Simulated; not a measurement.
Ba2GeO4: results and run times by method

The system is a crystal of composition Ba2GeO4. A run at the r²SCAN level (7 atoms, 6×6×8 k mesh) took 28 s, on 1 thread of an Intel Xeon 6975P-C (Granite Rapids). Every run below took under a minute.

Starting cell: 7 atoms, space group C2/m, edges of 5.519, 5.519 and 4.219 Å, angles of 90.9°, 90.9° and 64.2°, 16.53 Å³ per atom. Relaxation of cell and atoms, run with an electronic-structure code. Settings: plane waves to 420 eV with PAW; a 3×3×3 k mesh; no spin polarisation. PBE took 20 s on 1 thread of an Intel Xeon 6975P-C (Granite Rapids). Result: relaxed volume 18.05 Å³/atom, gap 1.82 eV.

Another cell: 7 atoms, space group C2/m, edges of 5.952, 5.952 and 4.114 Å, angles of 94.9°, 94.9° and 60.8°, 18.08 Å³ per atom. Single point with forces and stress, computed with an electronic-structure code. Settings: plane waves to 500 eV with PAW; a 6×6×8 k mesh; no spin polarisation. r²SCAN took 28 s on 1 thread of an Intel Xeon 6975P-C (Granite Rapids). Result: gap 2.20 eV, pressure −2.7 GPa, largest force 0.482 eV/Å.

The r²SCAN run was launched with:
    dft run input.yaml --threads 1 --pin off --max-ram 2560MiB --backend cpu --events-out ev --progress --plain --runs-dir out

Each time is the wall time of a single run on a shared host, where other jobs can slow it. The program was a development build of December 2026, and later builds may differ in speed. Gaps are read on the k mesh, which can miss the band edges. Results belong to these settings; their convergence is not shown here.
